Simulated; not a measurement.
What RPA@PBE0 and B97M-V cost for B2SiNH7S

B2SiNH7S has 12 atoms, and is taken here as neutral and with spin multiplicity 3, which need not be its ground state. A run at the B97M-V/def2-TZVPP level (275 basis functions) took 83 s, on 4 threads of an Intel Xeon Platinum 8488C (Sapphire Rapids). Every run below took under five minutes.

Neighbour distances include: Si–S 2.15 Å, B–S 1.92 to 2.23 Å, B–N 1.37 Å, B–B 1.62 Å. Single points, run with an electronic-structure code. Each run used 4 threads of an Intel Xeon Platinum 8488C (Sapphire Rapids).

Method    Basis                       Energy (hartree)  Correlation energy (hartree)  Dipole (D)  Wall time  Notes
B97M-V    def2-TZVPP (275 functions)  −796.12429        –                             2.20        83 s       unrestricted; also forces
RPA@PBE0  6-31G (67 functions)        −794.53841        −0.52700                      –           9.0 s      13 frozen orbitals; restricted open-shell

No ratio is drawn from the two times, since the runs differ in settings.

The B97M-V/def2-TZVPP run was launched with:
    dft run in.yaml --threads 4 --pin off --events-out ev --progress --plain --max-ram 10444MiB

Times are wall-clock times, each measured once on a shared host, where other jobs can slow it. The times of the program are those of a development build of December 2026. Unless noted, its times include a search for a lower state from other starts. Results belong to these settings; their convergence is not shown here.
